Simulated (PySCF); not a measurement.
# C4H8O2: results and run times by method

C4H8O2 (SMILES CC1COCO1) has 14 atoms, and is taken here as neutral and with spin multiplicity 1. A TDDFT calculation at the HSE06/aug-cc-pVDZ level (210 basis functions) took 29 s in PySCF, on 1 thread of an Arm Neoverse V2.

Neighbour distances: C–O 1.39 to 1.42 Å, C–C 1.52 to 1.55 Å, C–H 1.09 to 1.11 Å. TDDFT calculations with polarisability, run with PySCF 2.14.0 (with in-house routines). Settings: density fitting. Hardware for each run: 1 thread of an Arm Neoverse V2.
- HSE06 (aug-cc-pVDZ, 210 functions; 6 singlets; Tamm–Dancoff; also fields on a grid): 29 s; lowest singlet excitation 6.51 eV, HOMO–LUMO gap 6.81 eV
- PBE0 (def2-SVPD, 190 functions; 6 singlets and 2 triplets): 24 s; lowest singlet excitation 7.17 eV, HOMO–LUMO gap 8.32 eV

No ratio is drawn from the two times, since the runs differ in settings.

Each time is the wall time of a single run on a host shared with other jobs, which makes it rough. Results belong to these settings; their convergence is not shown here.
